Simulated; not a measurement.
# BGeSiH4 at 2 levels of theory: results, times and hardware

BGeSiH4 (SMILES [SiH2][BH][GeH]) has 7 atoms, and is taken here as neutral and with spin multiplicity 2. A run at the r²SCAN-D4/def2-SVP level (84 basis functions) needed 4.2 s, on 1 thread of an Intel Xeon Platinum 8375C (Ice Lake). Every run below took under ten seconds.

Neighbour distances include: B–Ge 2.08 Å, B–Si 1.86 Å, Ge–H 1.67 Å, Si–H 1.48 to 1.49 Å. Single points, run with an electronic-structure code. Settings: unrestricted. Each one ran with 1 thread of an Intel Xeon Platinum 8375C (Ice Lake).

| Method | Basis | Energy (hartree) | Wall time | Notes |
| --- | --- | --- | --- | --- |
| r²SCAN-D4 | def2-SVP (84 functions) | −2393.21252 | 4.2 s | no search from other starts |
| HF | STO-3G (36 functions) | −2363.86346 | 2.1 s |  |

No ratio is drawn from the two times, since the runs differ in settings. ⟨S²⟩ of the unrestricted determinant reaches 1.25, against 0.75 for a pure spin state.

The r²SCAN-D4/def2-SVP run was launched with `dft run input.yaml --threads 1 --pin off --max-ram 2610MiB --events-out events.jsonl --progress --plain --runs-dir runs`.

Times are wall-clock times, each measured once on a host shared with other jobs, which makes it rough. The times of the program are those of a development build of December 2026. Unless noted, its times include a search for a lower state from other starts. The results hold for the settings shown, and need not be converged.
